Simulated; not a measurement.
# BSiN2H4 at 2 levels of theory: results, times and hardware

BSiN2H4 (SMILES NB[N+]#[SiH]) has 8 atoms, and is taken here with a charge of +1 and with spin multiplicity 1. A run at the r²SCAN-D4/def2-SVP level (80 basis functions) finished in 0.44 s, on 2 threads of an AMD EPYC 9R45 (Zen 5). Every run below took under ten seconds.

Neighbour distances include: Si–N 1.58 Å, B–N 1.36 to 1.49 Å, Si–H 1.44 Å, N–H 1.01 Å. Single points, computed with an electronic-structure code. Hardware for each run: 2 threads of an AMD EPYC 9R45 (Zen 5).
- r²SCAN-D4 (def2-SVP, 80 functions; no search from other starts): 0.44 s; energy −425.66611 hartree, HOMO–LUMO gap 2.95 eV
- HF (STO-3G, 28 functions): 0.06 s; energy −419.57443 hartree

No ratio is drawn from the two times, since the runs differ in settings.

The r²SCAN-D4/def2-SVP run was launched with `dft run input.yaml --threads 2 --pin off --max-ram 4350MiB --events-out events.jsonl --progress --plain --runs-dir runs`.

Times are wall-clock times, each measured once on a shared host, where other jobs can slow it. The program was a development build of December 2026, and later builds may differ in speed. Unless noted, its times include a search for a lower state from other starts. The results hold for the settings shown, and need not be converged.
